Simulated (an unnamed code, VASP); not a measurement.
Mg32O33 at 3 levels of theory: results, times and hardware

The system is a supercell of composition Mg32O33 with a charge of −1 per cell. A run at the HSE06 level (65 atoms, 1×1×1 shifted k mesh) finished in 33 s in the unnamed code, on one NVIDIA H100 GPU and 4 threads of an AMD EPYC 7R13 (Zen 3).

Cell: 65 atoms, edges of 8.429 Å, angles of 90°, 9.21 Å³ per atom. Single points with forces, populations and analysis of states, run with the unnamed code. Settings: a 1×1×1 shifted k mesh; spin-polarised; symmetry off. Each one ran with one NVIDIA H100 GPU and 4 threads of an AMD EPYC 7R13 (Zen 3).

Method  Basis        Gap (eV)  Largest force (eV/Å)  Net moment (μB)  Wall time  Notes
r²SCAN  PAW, 500 eV  2.30      0.062                 1.00             8.6 s
HSE06   PAW, 420 eV  3.78      0.217                 1.00             33 s       also fields on a grid

No ratio is drawn from the two times, since the runs differ in settings.

The cell is the same as above. Single points with forces, stress and populations, run with VASP 6.6.1. Settings: plane waves to 520 eV with PAW (Mg, O); a 1×1×1 shifted k mesh; spin-polarised; symmetry off.

Method  Largest force (eV/Å)  Net moment (μB)  Hardware                        Notes
PBEsol  0.027                 1.00             1 MPI rank, virtual AMD Turin   also fields on a grid
r²SCAN  0.061                 1.00             4 MPI ranks, virtual AMD Turin

The HSE06 run was launched with:
    dft run in.yaml --threads 4 --pin off --max-ram 38950MiB --runs-dir r --events-out ev --progress --plain --backend cuda --devices 0, --max-vram 37GiB

Each time is the wall time of a single run on a host shared with other jobs, which makes it rough. Other jobs may have used the GPU too. The times of the unnamed code are those of a development build of December 2026. With spin, its times can include a search for a lower state. Gaps lie between the cell's highest filled and lowest empty level on the k mesh. The 1×1×1 mesh is coarse, and a denser one would cost more. Results belong to these settings; their convergence is not shown here.
